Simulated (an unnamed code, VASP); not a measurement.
Timings for ReNH4O4: PBE, HSE06 and more

The system is a crystal of composition ReNH4O4. A run at the HSE06 level (20 atoms, 2×2×2 k mesh) needed 16 min in VASP, with 1 MPI rank on an Intel Xeon Platinum 8488C (Sapphire Rapids).

Starting cell: 20 atoms, space group I4_1/a, edges of 7.513 Å, angles of 132.9°, 132.9° and 68.8°, 11.16 Å³ per atom. Relaxations of cell and atoms, computed with the unnamed code. Settings: no spin polarisation.

Method      Basis                         k mesh  Relaxed volume (Å³/atom)  Gap (eV)
PBE-D3(BJ)  PAW, 420 eV                   6×6×6   11.31                     4.26
r²SCAN      PAW (an earlier set), 500 eV  2×2×2   11.24                     4.70

Another cell: 20 atoms, space group I4_1/a, edges of 7.450 Å, angles of 131.8°, 131.8° and 70.5°, 11.24 Å³ per atom. Single points with forces and stress, computed with VASP 6.6.1. Settings: a 2×2×2 k mesh; no spin polarisation.

Method  Basis                      Gap (eV)  Pressure (GPa)  Largest force (eV/Å)  Wall time  Hardware                                                 Notes
r²SCAN  PAW (H, N, O, Re), 660 eV  4.64      2.1             0.722                 8.6 min    1 MPI rank, AMD EPYC (Zen 5)
HSE06   PAW (H, N, O, Re), 520 eV  5.67      0.8             0.038                 16 min     1 MPI rank, Intel Xeon Platinum 8488C (Sapphire Rapids)  PRECFOCK = Fast; also fields on a grid

No cost ratio is given, since the runs differ in hardware and settings. The times of r²SCAN and HSE06 include a first step with PBE, which took 2.2 min and 92 s.

Each step of the HSE06 run was launched with:
    mpirun -np 1 vasp_std > vasp.out

Times are wall-clock times, each measured once on a host shared with other jobs, which makes it rough. Gaps are read on the k mesh, which can miss the band edges. The 2×2×2 mesh is coarse, and a denser one would cost more. The results hold for the settings shown, and need not be converged.
